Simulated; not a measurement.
# How long does HSE06 take for RbSnCl3?

The system is a crystal of composition RbSnCl3. A run at the HSE06 level (5 atoms, 2×2×2 k mesh) took 9.0 s, on 4 threads of an Arm Neoverse V1. Every run below took under ten seconds.

Cell: 5 atoms, space group Pm-3m, edges of 5.551 Å, angles of 90°, 34.20 Å³ per atom. Single points with forces and stress, computed with an electronic-structure code. Settings: no spin polarisation.
- PBE (plane waves to 420 eV with PAW; 6×6×6 mesh; also bands on a path): 3.1 s on 2 threads of an Arm Neoverse V2; gap 0.81 eV, pressure 0.7 GPa
- r²SCAN (plane waves to 500 eV with PAW; 4×4×4 mesh; also fields on a grid): 3.8 s on 4 threads of an Arm Neoverse V1; gap 0.98 eV, pressure 0.0 GPa
- HSE06 (plane waves to 420 eV with PAW; 2×2×2 mesh): 9.0 s on 4 threads of an Arm Neoverse V1; gap 1.44 eV, pressure 1.9 GPa

No ratio to PBE is drawn for r²SCAN or HSE06, since the runs differ in hardware and settings.

The HSE06 run was launched with `dft run input.yaml --threads 4 --pin off --max-ram 4608MiB --backend cpu --events-out ev --progress --plain --runs-dir out`.

Each time is the wall time of a single run on a shared host, where other jobs can slow it. The program was a development build of December 2026, and later builds may differ in speed. Gaps are read on the k mesh, which can miss the band edges. Results belong to these settings; their convergence is not shown here.
